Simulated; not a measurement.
# CH8BNOSi at 8 levels of theory: results, times and hardware

CH8BNOSi (SMILES BN[SiH2]OC) has 13 atoms, and is taken here as neutral and with spin multiplicity 1. A run at the CCSD(T)/def2-TZVPP level (278 basis functions) finished in 4.2 min, on 4 threads of an Arm Neoverse V1. Every run below took under five minutes.

Neighbour distances include: Si–O 1.64 Å, Si–N 1.73 Å, C–O 1.41 Å, B–N 1.40 Å. Single points, computed with an electronic-structure code. Each one ran with 4 threads of an Arm Neoverse V1.

| Method | Basis | Energy (hartree) | Correlation energy (hartree) | HOMO–LUMO gap (eV) | Dipole (D) | Wall time | Notes |
| --- | --- | --- | --- | --- | --- | --- | --- |
| PBE-D4 | def2-TZVPP (278 functions) | −487.01108 | – | 5.56 | 2.12 | 3.1 s | also forces |
| r²SCAN-D4 | def2-TZVPP (278 functions) | −487.27515 | – | 6.28 | 2.07 | 6.0 s | also forces |
| PBE0-D4 | def2-TZVPP (278 functions) | −487.06186 | – | 8.05 | – | 3.3 s |  |
| ωB97M-V | def2-TZVPP (278 functions) | −487.30498 | – | 12.27 | 2.08 | 14 s | also forces |
| ωB97X-V | def2-TZVPP (278 functions) | −487.30949 | – | 12.65 | – | 9.0 s |  |
| B2PLYP | def2-TZVPP (278 functions) | −487.13709 | – | – | – | 6.5 s | 9 frozen orbitals |
| MP2 | def2-QZVPP (538 functions) | −486.57470 | −0.90792 | – | – | 42 s | 9 frozen orbitals |
| CCSD(T) | def2-TZVPP (278 functions) | −486.57548 | −0.92810 | – | – | 4.2 min | 9 frozen orbitals |

With matching settings and hardware, r²SCAN-D4/def2-TZVPP took about 2.0 times as long as PBE-D4/def2-TZVPP, and ωB97M-V/def2-TZVPP about 4.4 times. No ratio to PBE-D4/def2-TZVPP is drawn for the other higher levels, since the runs differ in settings.

The CCSD(T)/def2-TZVPP run was launched with `dft run in.yaml --threads 4 --pin off --events-out ev --progress --plain --max-ram 10444MiB`.

Times are wall-clock times, each measured once on a host shared with other jobs, which makes it rough. The times of the program are those of a development build of December 2026. Unless noted, its times include a search for a lower state from other starts. Results belong to these settings; their convergence is not shown here.
